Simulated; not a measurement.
# The cost of calculations on C4H6O3

C4H6O3 (SMILES O=COCC1CO1) has 13 atoms, and is taken here as neutral and with spin multiplicity 1. A run at the CCSD(T)/def2-TZVPP level (301 basis functions) took 8.1 s, on one NVIDIA H100 GPU and 2 threads of an AMD EPYC 7R13 (Zen 3).

Neighbour distances: C–O 1.20 to 1.43 Å, C–C 1.46 to 1.50 Å, C–H 1.09 to 1.10 Å. Single points, run with an electronic-structure code. Each run used one NVIDIA H100 GPU and 2 threads of an AMD EPYC 7R13 (Zen 3).

| Method | Basis | Energy (hartree) | Correlation energy (hartree) | HOMO–LUMO gap (eV) | Dipole (D) | Wall time | Notes |
| --- | --- | --- | --- | --- | --- | --- | --- |
| PBE-D4 | def2-TZVPP (301 functions) | −381.39579 | – | 5.22 | 2.18 | 3.1 s | also forces |
| r²SCAN-D4 | def2-TZVPP (301 functions) | −381.62099 | – | 5.82 | 2.28 | 3.3 s | also forces |
| PBE0-D4 | def2-TZVPP (301 functions) | −381.40206 | – | 8.03 | – | 2.7 s |  |
| ωB97M-V | def2-TZVPP (301 functions) | −381.69024 | – | 12.75 | 2.36 | 6.5 s | also forces |
| ωB97X-V | def2-TZVPP (301 functions) | −381.70221 | – | 12.93 | – | 4.3 s |  |
| B2PLYP | def2-TZVPP (301 functions) | −381.53514 | – | – | – | 3.7 s | 7 frozen orbitals |
| MP2 | def2-QZVPP (579 functions) | −381.12526 | −1.44525 | – | – | 5.5 s | 7 frozen orbitals |
| CCSD(T) | def2-TZVPP (301 functions) | −381.09450 | −1.43166 | – | – | 8.1 s | 7 frozen orbitals |

No ratio to PBE-D4/def2-TZVPP is drawn for the higher levels, because of different settings or a GPU on a shared host.

The CCSD(T)/def2-TZVPP run was launched with `dft run in.yaml --threads 2 --pin off --events-out ev --progress --plain --max-ram 22528MiB --backend cuda --devices 0, --max-vram 18GiB`.

Each time is the wall time of a single run on a host shared with other jobs, which makes it rough. Other jobs may have used the GPU too. The program was a development build of December 2026, and later builds may differ in speed. Unless noted, its times include a search for a lower state from other starts. The results hold for the settings shown, and need not be converged.
